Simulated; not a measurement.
# How long does r²SCAN take for Cs3Sc2?

The system is a crystal of composition Cs3Sc2. A run at the r²SCAN level (5 atoms, 8×8×2 k mesh) finished in 21 s, on 1 thread of an AMD EPYC 9R45 (Zen 5). Every run below took under a minute.

Cell: 5 atoms, space group P4/mmm, edges of 4.308, 4.308 and 16.738 Å, angles of 90°, 62.13 Å³ per atom. Single points with forces and stress, computed with an electronic-structure code. Settings: an 8×8×2 k mesh; no spin polarisation. Hardware for each run: 1 thread of an AMD EPYC 9R45 (Zen 5).
- PBE (plane waves to 420 eV with PAW; started from an earlier run; also bands on a path, DOS, Bader charges, populations and fields on a grid): 51 s; no gap, pressure 0.0 GPa, largest force 0.001 eV/Å
- r²SCAN (plane waves to 500 eV with PAW): 21 s; no gap, pressure −0.1 GPa, largest force 0.044 eV/Å

No cost ratio is given, since the runs differ in settings.

The r²SCAN run was launched with `dft run input.yaml --threads 1 --pin off --max-ram 2560MiB --backend cpu --events-out ev --progress --plain --runs-dir out`.

Times are wall-clock times, each measured once on a shared host, where other jobs can slow it. The times of the program are those of a development build of December 2026. The results hold for the settings shown, and need not be converged.
